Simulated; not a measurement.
# C2H5BrClGa: results and run times by method

C2H5BrClGa (SMILES Br[CH2][GaH-]1[CH2][Cl+]1) has 10 atoms, and is taken here as neutral and with spin multiplicity 1. A run at the r²SCAN-D4/def2-SVP level (135 basis functions) took 11 s, on 2 threads of an Intel Xeon at 2.5 GHz (Skylake/Cascade Lake). Every run below took under a minute.

Neighbour distances include: Ga–Cl 2.36 Å, C–Br 1.96 Å, Ga–C 2.01 to 2.04 Å, C–Cl 1.85 Å. Single points, computed with an electronic-structure code. Hardware for each run: 2 threads of an Intel Xeon at 2.5 GHz (Skylake/Cascade Lake).
- r²SCAN-D4 (def2-SVP, 135 functions; no search from other starts): 11 s; energy −5037.55245 hartree, HOMO–LUMO gap 5.18 eV
- HF (STO-3G, 60 functions): 4.2 s; energy −4977.83378 hartree

No ratio is drawn from the two times, since the runs differ in settings.

The r²SCAN-D4/def2-SVP run was launched with `dft run input.yaml --threads 2 --pin off --max-ram 5220MiB --events-out events.jsonl --progress --plain --runs-dir runs`.

Times are wall-clock times, each measured once on a host shared with other jobs, which makes it rough. The program was a development build of December 2026, and later builds may differ in speed. Unless noted, its times include a search for a lower state from other starts. The results hold for the settings shown, and need not be converged.
